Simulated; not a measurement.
# CH3BrSn: results and run times by method

CH3BrSn has 6 atoms, and is taken here as neutral and with spin multiplicity 1. A run at the CCSD(T)/def2-TZVP level (147 basis functions) needed 1.9 min, on 1 thread of an Arm Neoverse V1. Every run below took under five minutes.

Neighbour distances include: Sn–Br 2.73 Å, Sn–C 2.27 Å, C–Br 1.99 Å, Sn–H 1.80 Å. Single points, run with an electronic-structure code. Hardware for each run: 1 thread of an Arm Neoverse V1.

| Method | Basis | Energy (hartree) | Wall time | Notes |
| --- | --- | --- | --- | --- |
| r²SCAN-D4 | def2-SVP (87 functions) | −2828.03507 | 3.6 s | no search from other starts; core potential |
| HF | STO-3G (53 functions) | −8547.06599 | 0.87 s |  |

No cost ratio is given, since the runs differ in settings.

Another geometry was used too. Neighbour distances include: Sn–Br 2.91 Å, Sn–C 2.24 Å, C–Br 1.98 Å, Sn–H 1.78 Å. Single point, run with an electronic-structure code. Settings: def2-TZVP (147 functions); core potential. CCSD(T) (14 frozen orbitals) took 1.9 min on 1 thread of an Arm Neoverse V1. Result: energy −2826.16464 hartree, correlation energy −0.79833 hartree.

The CCSD(T)/def2-TZVP run was launched with `dft run input.yaml --threads 1 --pin off --max-ram 2610MiB --events-out events.jsonl --progress --plain --runs-dir runs`.

Each time is the wall time of a single run on a shared host, where other jobs can slow it. The program was a development build of December 2026, and later builds may differ in speed. Unless noted, its times include a search for a lower state from other starts. The results hold for the settings shown, and need not be converged.
